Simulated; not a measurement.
# CH4BFO at 7 levels of theory: results, times and hardware

CH4BFO has 8 atoms, and is taken here with a charge of +1 and with spin multiplicity 2. A run at the MP2/def2-QZVPP level (348 basis functions) finished in 61 s, on 2 threads of an Arm Neoverse V1. Every run below took under five minutes.

Neighbour distances include: C–F 1.39 Å, B–O 1.35 Å, B–C 1.57 Å, O–H 0.96 Å. Single points, computed with an electronic-structure code. Settings: unrestricted. Each run used 2 threads of an Arm Neoverse V1.

| Method | Basis | Energy (hartree) | Correlation energy (hartree) | Wall time | Notes |
| --- | --- | --- | --- | --- | --- |
| PBE-D4 | def2-TZVPP (180 functions) | −239.90825 | – | 6.5 s |  |
| r²SCAN-D4 | def2-TZVPP (180 functions) | −240.05081 | – | 13 s |  |
| B3LYP-D4 | def2-TZVPP (180 functions) | −240.17650 | – | 6.0 s |  |
| PBE0-D4 | def2-TZVPP (180 functions) | −239.90227 | – | 6.5 s |  |
| ωB97M-V | def2-TZVPP (180 functions) | −240.07153 | – | 22 s |  |
| B2PLYP | def2-TZVPP (180 functions) | −239.99264 | – | 12 s | 4 frozen orbitals |
| MP2 | def2-TZVPP (180 functions) | −239.65893 | −0.74226 | 9.5 s | 4 frozen orbitals |
| MP2 | def2-QZVPP (348 functions) | −239.72839 | −0.80075 | 61 s | 4 frozen orbitals |

No ratio to PBE-D4/def2-TZVPP is drawn for the higher levels, because of different settings or searches for a lower state.

The MP2/def2-QZVPP run was launched with `dft run in.yaml --threads 2 --pin off --events-out ev --progress --plain --max-ram 4352MiB`.

Times are wall-clock times, each measured once on a shared host, where other jobs can slow it. The times of the program are those of a development build of December 2026. Unless noted, its times include a search for a lower state from other starts. Results belong to these settings; their convergence is not shown here.
